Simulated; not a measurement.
How long does revPBE0 take for C2H5AlCl2O?

C2H5AlCl2O has 11 atoms, and is taken here with a charge of +1 and with spin multiplicity 2. A run at the revPBE0-D3(BJ)-ATM/6-31G level (76 basis functions) took 8.5 s, on 4 threads of an Intel Xeon at 2.8 GHz. Every run below took under five minutes.

Neighbour distances include: Al–Cl 2.07 to 2.08 Å, Al–O 1.67 Å, C–O 1.41 Å, C–C 1.51 Å. Single point, run with an electronic-structure code. Settings: 6-31G (76 functions); unrestricted. revPBE0-D3(BJ)-ATM took 8.5 s on 4 threads of an Intel Xeon at 2.8 GHz. Result: energy −1316.65522 hartree.

Neighbour distances include: Al–Cl 2.07 to 2.08 Å, Al–O 1.67 Å, C–O 1.41 Å, C–C 1.51 Å. Single point, run with an electronic-structure code. Settings: def2-QZVPD (591 functions); unrestricted. PBE took 2.4 min on 4 threads of an Arm Neoverse V1. Result: energy −1316.54237 hartree.

The revPBE0-D3(BJ)-ATM/6-31G run was launched with:
    dft run in.yaml --threads 4 --pin off --events-out ev --progress --plain --max-ram 10444MiB

Each time is the wall time of a single run on a host shared with other jobs, which makes it rough. The program was a development build of December 2026, and later builds may differ in speed. Unless noted, its times include a search for a lower state from other starts. Results belong to these settings; their convergence is not shown here.
